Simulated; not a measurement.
How long does CCSD(T) take for C2H2OSe?

C2H2OSe has 6 atoms, and is taken here as neutral and with spin multiplicity 1. A run at the CCSD(T)/def2-TZVPP level (169 basis functions) finished in 29 s, on 2 threads of an Intel Xeon 6975P-C (Granite Rapids). Every run below took under a minute.

Neighbour distances: C–Se 1.72 Å, C–C 1.29 Å, O–H 0.96 Å. No bond of normal length joins C2Se and H2O, which come within 2.44 Å. Single points, computed with an electronic-structure code. Settings: def2-TZVPP (169 functions). Each run used 2 threads of an Intel Xeon 6975P-C (Granite Rapids).

Method     Energy (hartree)  Correlation energy (hartree)  HOMO–LUMO gap (eV)  Wall time  Notes
PBE-D4     −2553.53357       –                             –                   2.0 s
r²SCAN-D4  −2553.96457       –                             –                   2.8 s
B3LYP-D4   −2554.10748       –                             –                   2.2 s
PBE0-D4    −2553.59793       –                             1.98                2.4 s
ωB97M-V    −2553.87402       –                             –                   12 s
CCSD(T)    −2552.33040       −0.86210                      –                   29 s       12 frozen orbitals

On like hardware and at like settings, r²SCAN-D4 took about 1.4 times as long as PBE-D4, ωB97M-V about 5.9 times and CCSD(T) about 15 times.

The CCSD(T) run was launched with:
    dft run in.yaml --threads 2 --pin off --events-out ev --progress --plain --max-ram 4352MiB

Each time is the wall time of a single run on a host shared with other jobs, which makes it rough. The program was a development build of December 2026, and later builds may differ in speed. Unless noted, its times include a search for a lower state from other starts. The results hold for the settings shown, and need not be converged.
